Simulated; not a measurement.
# The cost of calculations on C4H7NSi

C4H7NSi (SMILES CC1=CC=N[SiH2]1) has 13 atoms, and is taken here as neutral and with spin multiplicity 1. A run at the CCSD(T)/def2-SVP level (123 basis functions) needed 19 s, on 2 threads of an Intel Xeon at 2.7 GHz.

Neighbour distances include: Si–N 1.78 Å, Si–C 1.90 Å, C–N 1.29 Å, C–C 1.36 to 1.49 Å. Single points, run with an electronic-structure code. Each one ran with 2 threads of an Intel Xeon at 2.7 GHz.

| Method | Basis | Energy (hartree) | Correlation energy (hartree) | Wall time | Notes |
| --- | --- | --- | --- | --- | --- |
| MP2 | def2-TZVPP (295 functions) | −499.96186 | −0.95987 | 14 s | 10 frozen orbitals |
| CCSD(T) | def2-SVP (123 functions) | −499.53498 | −0.87353 | 19 s | 10 frozen orbitals |

No cost ratio is given, since the runs differ in settings.

Another geometry was used too. Neighbour distances include: Si–N 1.75 Å, Si–C 1.91 Å, C–N 1.28 Å, C–C 1.34 to 1.48 Å. Single point, run with an electronic-structure code. Settings: def2-SVP (123 functions); no search from other starts. r²SCAN-D4 took 2.3 s on 2 threads of an Intel Xeon at 2.7 GHz. Result: energy −500.45503 hartree.

The CCSD(T)/def2-SVP run was launched with `dft run input.yaml --threads 2 --pin off --max-ram 4350MiB --events-out events.jsonl --progress --plain --runs-dir runs`.

Times are wall-clock times, each measured once on a shared host, where other jobs can slow it. The program was a development build of December 2026, and later builds may differ in speed. Unless noted, its times include a search for a lower state from other starts. The results hold for the settings shown, and need not be converged.
